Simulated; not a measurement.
# Timings for AlC128: PBEsol and HSE06

The system is a supercell of composition AlC128 with a charge of +1 per cell. A run at the HSE06 level (129 atoms, 1×1×1 shifted k mesh) took 22 s, on one NVIDIA GB300 GPU and 8 threads of an Arm Neoverse V2. Every run below took under a minute.

Cell: 129 atoms, edges of 10.052 Å, angles of 60°, 5.57 Å³ per atom. Single point with forces, populations and analysis of states, run with an electronic-structure code. Settings: plane waves to 420 eV with PAW; a 1×1×1 shifted k mesh; no spin polarisation; symmetry off. HSE06 took 22 s on one NVIDIA GB300 GPU and 8 threads of an Arm Neoverse V2. Result: gap 3.22 eV, largest force 0.392 eV/Å.

Starting cell: 129 atoms, edges of 10.052 Å, angles of 60°, 5.57 Å³ per atom. Its atoms' positions may differ from those above. Relaxation of the atoms, run with an electronic-structure code. Further output: populations. Settings: plane waves to 420 eV with PAW; a 1×1×1 shifted k mesh; no spin polarisation; symmetry off. PBEsol took 23 s on one NVIDIA GB300 GPU and 8 threads of an Arm Neoverse V2. Result: gap 2.02 eV.

The HSE06 run was launched with `dft run in.yaml --threads 8 --pin off --max-ram 118750MiB --runs-dir r --events-out ev --progress --plain --backend cuda --devices 0,`.

Times are wall-clock times, each measured once on a shared host, where other jobs can slow it. Other jobs may have used the GPU too. The times of the program are those of a development build of December 2026. Gaps lie between the cell's highest filled and lowest empty level on the k mesh. The 1×1×1 mesh is coarse, and a denser one would cost more. Results belong to these settings; their convergence is not shown here.
